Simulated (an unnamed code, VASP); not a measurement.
# K3CaCPO7 at 2 levels of theory: results, times and hardware

The system is a periodic cell of composition K3CaCPO7. A run at the r²SCAN level (26 atoms, 4×3×2 k mesh) needed 2.6 min in the unnamed code, on 1 thread of an Arm Neoverse V1.

Cell: 26 atoms, space group P2_1/m, edges of 5.757, 7.284 and 9.910 Å, angles of 90°, 91.4° and 90°, 15.98 Å³ per atom. Single points with forces, stress, populations and field gradients, computed with the unnamed code. Settings: a 4×3×2 k mesh; no spin polarisation. Each one ran with 1 thread of an Arm Neoverse V1.
- PBE (plane waves to 420 eV with PAW): 79 s; gap 4.33 eV, pressure −0.2 GPa, largest force 0.347 eV/Å
- r²SCAN (plane waves to 500 eV with PAW): 2.6 min; gap 4.88 eV, pressure −3.3 GPa, largest force 0.868 eV/Å

No ratio is drawn from the two times, since the runs differ in settings.

The cell is the same as above. Single point with forces, stress and field gradients, computed with VASP 6.6.1. Settings: plane waves to 580 eV with PAW (C, Ca_sv, K_sv, O, P); a 4×3×2 k mesh; no spin polarisation. r²SCAN result: gap 4.88 eV, pressure −3.1 GPa, largest force 0.660 eV/Å.

The forces show that the atoms are well away from equilibrium.

The r²SCAN (unnamed code) run was launched with `dft run input.yaml --threads 1 --pin off --max-ram 2560MiB --backend cpu --events-out ev --progress --plain --runs-dir out`.

Times are wall-clock times, each measured once on a shared host, where other jobs can slow it. The unnamed code was a development build of December 2026, and later builds may differ in speed. Gaps are read on the k mesh, which can miss the band edges. The results hold for the settings shown, and need not be converged.
